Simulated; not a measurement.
# What r²SCAN and PBE0 cost for SnH4Se3

SnH4Se3 (SMILES [SeH][SnH]([SeH])[SeH]) has 8 atoms, and is taken here as neutral and with spin multiplicity 3, which need not be its ground state. A run at the PBE0/def2-SVPD level (187 basis functions) took 3.2 min, on 2 threads of an AMD EPYC 7R43 (Zen 3).

Neighbour distances: Sn–Se 2.54 Å, Sn–H 1.71 Å, Se–H 1.47 Å. Single point, run with an electronic-structure code. Settings: def2-SVPD (187 functions); unrestricted; core potential. PBE0 took 3.2 min on 2 threads of an AMD EPYC 7R43 (Zen 3). Result: energy −7419.59559 hartree.

Another geometry was used too. Neighbour distances: Sn–Se 2.55 to 2.57 Å, Sn–H 1.75 Å, Se–H 1.44 Å. Single point, computed with an electronic-structure code. Settings: def2-SVP (142 functions); unrestricted; no search from other starts; core potential. r²SCAN-D4 took 12 s on 2 threads of an AMD EPYC 7R43 (Zen 3). Result: energy −7420.51236 hartree.

The PBE0/def2-SVPD run was launched with `dft run input.yaml --threads 2 --pin off --max-ram 6090MiB --events-out events.jsonl --progress --plain --runs-dir runs`.

Times are wall-clock times, each measured once on a shared host, where other jobs can slow it. The program was a development build of December 2026, and later builds may differ in speed. Unless noted, its times include a search for a lower state from other starts. The results hold for the settings shown, and need not be converged.
